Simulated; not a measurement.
# The cost of calculations on CH4Si2

CH4Si2 has 7 atoms, and is taken here as neutral and with spin multiplicity 1. A run at the CCSD(T)/def2-TZVPP level (171 basis functions) took 17 s, on 2 threads of an Arm Neoverse V2. Every run below took under a minute.

Neighbour distances: Si–Si 2.20 Å, Si–C 1.71 to 1.85 Å, Si–H 1.49 Å, C–H 1.08 Å. Single points, run with an electronic-structure code. Settings: def2-TZVPP (171 functions). Each one ran with 2 threads of an Arm Neoverse V2.
- PBE-D4: 1.6 s; energy −619.08154 hartree
- r²SCAN-D4: 3.3 s; energy −619.35203 hartree
- B3LYP-D4: 2.3 s; energy −619.48012 hartree
- PBE0-D4: 2.3 s; energy −619.13850 hartree, HOMO–LUMO gap 5.44 eV
- ωB97M-V: 7.0 s; energy −619.35967 hartree
- CCSD(T) (11 frozen orbitals): 17 s; energy −618.44293 hartree, correlation energy −0.45865 hartree

With matching settings and hardware, r²SCAN-D4 took about 2.0 times as long as PBE-D4, ωB97M-V about 4.4 times and CCSD(T) about 11 times.

The CCSD(T) run was launched with `dft run in.yaml --threads 2 --pin off --events-out ev --progress --plain --max-ram 4352MiB`.

Each time is the wall time of a single run on a host shared with other jobs, which makes it rough. The program was a development build of December 2026, and later builds may differ in speed. Unless noted, its times include a search for a lower state from other starts. The results hold for the settings shown, and need not be converged.
